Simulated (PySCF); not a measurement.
# B2NH5F2 at 5 levels of theory: results, times and hardware

B2NH5F2 (SMILES [NH3+][BH2-]B(F)F) has 10 atoms, and is taken here as neutral and with spin multiplicity 1. An NMR calculation at the B3LYP/pcSseg-2 level (250 basis functions) finished in 22 s in PySCF, on 1 thread of an Arm Neoverse V1. Every run below took under a minute.

Neighbour distances include: B–F 1.33 to 1.35 Å, B–N 1.63 Å, B–B 1.69 Å, N–H 1.02 Å. NMR calculations, run with PySCF 2.14.0 (with in-house routines). Settings: pcSseg-2 (250 functions); density fitting. Each run used 1 thread of an Arm Neoverse V1.
- OPBE: 33 s; mean H shielding 28.66 ppm, HOMO–LUMO gap 4.89 eV
- PBE: 31 s; mean H shielding 28.63 ppm, HOMO–LUMO gap 4.88 eV
- B3LYP: 22 s; mean H shielding 28.89 ppm, HOMO–LUMO gap 6.52 eV
- PBE0: 23 s; mean H shielding 28.76 ppm, HOMO–LUMO gap 7.06 eV
- mPW1PW91: 23 s; mean H shielding 28.82 ppm, HOMO–LUMO gap 7.08 eV

With matching settings and hardware, PBE0 took about 0.74 times as long as PBE. A ratio under one can come from fewer iterations or a quieter host.

Times are wall-clock times, each measured once on a shared host, where other jobs can slow it. The results hold for the settings shown, and need not be converged.
